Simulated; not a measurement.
# Timings for C2H3AlBNa: HF and r²SCAN

C2H3AlBNa (SMILES BC#[C][AlH][Na]) has 8 atoms, and is taken here as neutral and with spin multiplicity 1. A run at the r²SCAN-D4/def2-SVP level (90 basis functions) took 3.9 s, on 1 thread of an Arm Neoverse V1. Every run below took under ten seconds.

Neighbour distances include: Na–Al 2.74 Å, Al–C 1.98 Å, C–C 1.23 Å, B–C 1.49 Å. Single points, computed with an electronic-structure code. Each run used 1 thread of an Arm Neoverse V1.
- r²SCAN-D4 (def2-SVP, 90 functions; no search from other starts): 3.9 s; energy −507.15862 hartree
- HF (STO-3G, 36 functions): 0.20 s; energy −499.64637 hartree

No ratio is drawn from the two times, since the runs differ in settings.

The r²SCAN-D4/def2-SVP run was launched with `dft run input.yaml --threads 1 --pin off --max-ram 2610MiB --events-out events.jsonl --progress --plain --runs-dir runs`.

Each time is the wall time of a single run on a host shared with other jobs, which makes it rough. The times of the program are those of a development build of December 2026. Unless noted, its times include a search for a lower state from other starts. Results belong to these settings; their convergence is not shown here.
